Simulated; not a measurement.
# The cost of calculations on Nb2S2

Nb2S2 has 4 atoms, and is taken here as neutral and with spin multiplicity 1. A run at the HSE06-D4/def2-TZVP level (154 basis functions) finished in 3.4 s, on 4 threads of an Arm Neoverse V1, building on an earlier run.

Neighbour distances: Nb–Nb 2.15 Å, Nb–S 2.56 Å, S–S 2.10 Å. Single points, run with an electronic-structure code. Settings: def2-TZVP (154 functions); no search from other starts; core potential; started from an earlier run. Each run used 4 threads of an Arm Neoverse V1.

| Method | Energy (hartree) | HOMO–LUMO gap (eV) | Dipole (D) | Wall time | Notes |
| --- | --- | --- | --- | --- | --- |
| PBE-D4 | −910.08440 | 0.54 | 3.86 | 2.5 s | also forces |
| r²SCAN-D4 | −910.34823 | 0.78 | – | 6.0 s |  |
| HSE06-D4 | −910.02695 | 1.25 | – | 3.4 s |  |
| PBE0-D4 | −910.04057 | 1.98 | – | 5.5 s |  |
| r²SCANh-D4 | −910.29749 | 1.33 | – | 6.5 s |  |

No ratio to PBE-D4 is drawn for the higher levels, since the runs differ in settings.

The HSE06-D4 run was launched with `dft run in.yaml --threads 4 --pin off --events-out ev --progress --plain --max-ram 3916MiB`.

Each time is the wall time of a single run on a shared host, where other jobs can slow it. The program was a development build of December 2026, and later builds may differ in speed. The results hold for the settings shown, and need not be converged.
